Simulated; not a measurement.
How long does r²SCAN take for CH5GeInO?

CH5GeInO has 9 atoms, and is taken here as neutral and with spin multiplicity 1. A run at the r²SCAN-D4/def2-SVP level (111 basis functions) finished in 1.7 s, on 2 threads of an Intel Xeon at 2.7 GHz. Every run below took under ten seconds.

Neighbour distances include: In–Ge 2.80 Å, In–C 2.33 Å, Ge–O 1.84 Å, Ge–H 1.72 Å. Single points, run with an electronic-structure code. Each run used 2 threads of an Intel Xeon at 2.7 GHz.

Method     Basis                     Energy (hartree)  Wall time  Notes
r²SCAN-D4  def2-SVP (111 functions)  −2383.11901       1.7 s      no search from other starts; core potential
HF         STO-3G (60 functions)     −7848.70245       1.1 s

No cost ratio is given, since the runs differ in settings.

The r²SCAN-D4/def2-SVP run was launched with:
    dft run input.yaml --threads 2 --pin off --max-ram 4350MiB --events-out events.jsonl --progress --plain --runs-dir runs

Times are wall-clock times, each measured once on a shared host, where other jobs can slow it. The program was a development build of December 2026, and later builds may differ in speed. Unless noted, its times include a search for a lower state from other starts. Results belong to these settings; their convergence is not shown here.
